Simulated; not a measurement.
# Timings for ZrH2: PBE, CCSDT(Q) and more

ZrH2 has 3 atoms, and is taken here as neutral and with spin multiplicity 1. A run at the CCSDT(Q)/def2-TZVPP level (84 basis functions) took 43 s, on 1 thread of an Arm Neoverse V1. Every run below took under five minutes.

Neighbour distances: Zr–H 1.96 Å. Single points, computed with an electronic-structure code. Settings: core potential.

| Method | Basis | Energy (hartree) | Correlation energy (hartree) | Wall time | Hardware | Notes |
| --- | --- | --- | --- | --- | --- | --- |
| PBE | def2-TZVPP (84 functions) | −48.08277 | – | 32 s | 1 thread, Arm Neoverse V1 | unrestricted |
| r²SCAN | def2-TZVPP (84 functions) | −48.10287 | – | 64 s | 1 thread, Arm Neoverse V1 | unrestricted; also forces |
| HF | def2-TZVPP (84 functions) | −47.58636 | – | 2.2 s | 1 thread, Arm Neoverse V1 | unrestricted |
| B3LYP | def2-TZVPP (84 functions) | −48.11247 | – | 16 s | 1 thread, Arm Neoverse V1 | unrestricted |
| r²SCANh | def2-TZVPP (84 functions) | −48.09061 | – | 52 s | 1 thread, Arm Neoverse V1 | unrestricted |
| ωB97X-V | def2-TZVPP (84 functions) | −48.05313 | – | 42 s | 1 thread, Arm Neoverse V1 | unrestricted |
| B2PLYP | def2-TZVPP (84 functions) | −47.92795 | – | 12 s | 1 thread, Arm Neoverse V1 | 4 frozen orbitals; unrestricted |
| MP2 | def2-mTZVP (39 functions) | −47.74567 | −0.20874 | 0.45 s | 1 thread, Arm Neoverse V1 | no frozen orbitals |
| RPA@PBE | def2-TZVPP (84 functions) | −47.77966 | −0.20629 | 29 s | 1 thread, Arm Neoverse V1 | 4 frozen orbitals; unrestricted |
| CCSD(T) | def2-TZVPP (84 functions) | −47.68015 | −0.13232 | 7.5 s | 1 thread, Arm Neoverse V1 | 4 frozen orbitals; also forces |
| CCSD(T) | def2-QZVPP (141 functions) | −47.68719 | −0.13616 | 8.0 s | 1 × NVIDIA H100 + 2 threads, AMD EPYC 7R13 (Zen 3) | 4 frozen orbitals |
| CCSDT(Q) | def2-TZVPP (84 functions) | −47.68274 | −0.13491 | 43 s | 1 thread, Arm Neoverse V1 | 4 frozen orbitals |
| CCSDTQ | def2-TZVP (52 functions) | −47.66586 | −0.12014 | 6.5 s | 1 × NVIDIA H100 + 2 threads, AMD EPYC 7R13 (Zen 3) | 4 frozen orbitals |
| full CI | def2-SVP (41 functions) | −47.64691 | – | 1.7 min | 1 thread, Arm Neoverse V1 | 4 frozen orbitals |

No ratio to PBE/def2-TZVPP is drawn for the higher levels, because of different hardware or settings or searches for a lower state. ⟨S²⟩ of the unrestricted determinant reaches 1.00, against 0.00 for a pure spin state. CCSDT(Q)/def2-TZVPP lies 2.59 millihartree below CCSD(T)/def2-TZVPP. A busy host probably lengthened the run of CCSDTQ/def2-TZVP.

Another geometry was used too. Neighbour distances: Zr–H 1.93 Å. The geometry need not be a minimum. Single points, run with an electronic-structure code. Settings: def2-SVP (41 functions); core potential. Each one ran with 1 thread of an Arm Neoverse V1.

| Method | Energy (hartree) | Wall time | Notes |
| --- | --- | --- | --- |
| PBE | −48.06510 | 27 s | unrestricted |
| SC-NEVPT2(2,2) | −47.61647 | 1.5 s | frozen core |

No ratio is drawn from the two times, since the runs differ in settings. ⟨S²⟩ of the unrestricted determinant reaches 0.98, against 0.00 for a pure spin state.

The CCSDT(Q)/def2-TZVPP run was launched with `dft run in.yaml --threads 1 --pin off --events-out ev --progress --plain --max-ram 2393MiB`.

Each time is the wall time of a single run on a shared host, where other jobs can slow it. Other jobs may have used the GPU too. The program was a development build of December 2026, and later builds may differ in speed. Unless noted, its times include a search for a lower state from other starts. Results belong to these settings; their convergence is not shown here.
